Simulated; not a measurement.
# How long does revPBE0 take for ZnSiNH4F?

ZnSiNH4F has 8 atoms, and is taken here with a charge of +1 and with spin multiplicity 2. A run at the revPBE0/def2-mTZVP level (105 basis functions) finished in 1.4 s, on 4 threads of an Arm Neoverse V2.

Neighbour distances include: Zn–Si 2.36 Å, Zn–N 1.82 Å, Si–F 1.61 Å, Si–H 1.49 Å. Single point, run with an electronic-structure code. Settings: def2-TZVP (171 functions); unrestricted; no search from other starts. PBEsol took 1.6 s on 4 threads of an Arm Neoverse V2. Result: energy −2222.69687 hartree.

Another geometry was used too. Neighbour distances include: Zn–Si 2.50 Å, Zn–N 1.94 Å, Si–F 1.55 Å, Si–H 1.42 to 1.45 Å. The geometry need not be a minimum. Single point, computed with an electronic-structure code. Settings: def2-mTZVP (105 functions); unrestricted; no search from other starts. revPBE0 took 1.4 s on 4 threads of an Arm Neoverse V2. Result: energy −2224.93863 hartree.

The revPBE0/def2-mTZVP run was launched with `dft run in.yaml --threads 4 --pin off --events-out ev --progress --plain --max-ram 10444MiB`.

Times are wall-clock times, each measured once on a host shared with other jobs, which makes it rough. The times of the program are those of a development build of December 2026. Results belong to these settings; their convergence is not shown here.
